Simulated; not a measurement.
The cost of calculations on Mo3Se4

The system is a slab of composition Mo3Se4. A run at the r²SCAN level (7 atoms, 9×9×1 k mesh) took 59 s, on 1 thread of an Intel Xeon Platinum 8259CL (Cascade Lake). Every run below took under five minutes.

Cell: 7 atoms, edges of 3.272, 3.272 and 28.130 Å, angles of 90°, 90° and 120°. Single points with forces and stress, run with an electronic-structure code. Settings: a 9×9×1 k mesh; no spin polarisation. Each run used 1 thread of an Intel Xeon Platinum 8259CL (Cascade Lake).

Method  Basis        Gap (eV)  Largest force (eV/Å)  Wall time  Notes
PBEsol  PAW, 420 eV  none      1.089                 20 s
r²SCAN  PAW, 500 eV  0.09      1.006                 59 s       also fields on a grid

No ratio is drawn from the two times, since the runs differ in settings. The forces show that the atoms are well away from equilibrium.

The r²SCAN run was launched with:
    dft run input.yaml --threads 1 --pin off --max-ram 2560MiB --backend cpu --events-out ev --progress --plain --runs-dir out

Times are wall-clock times, each measured once on a shared host, where other jobs can slow it. The times of the program are those of a development build of December 2026. Gaps lie between the cell's highest filled and lowest empty level on the k mesh. Results belong to these settings; their convergence is not shown here.
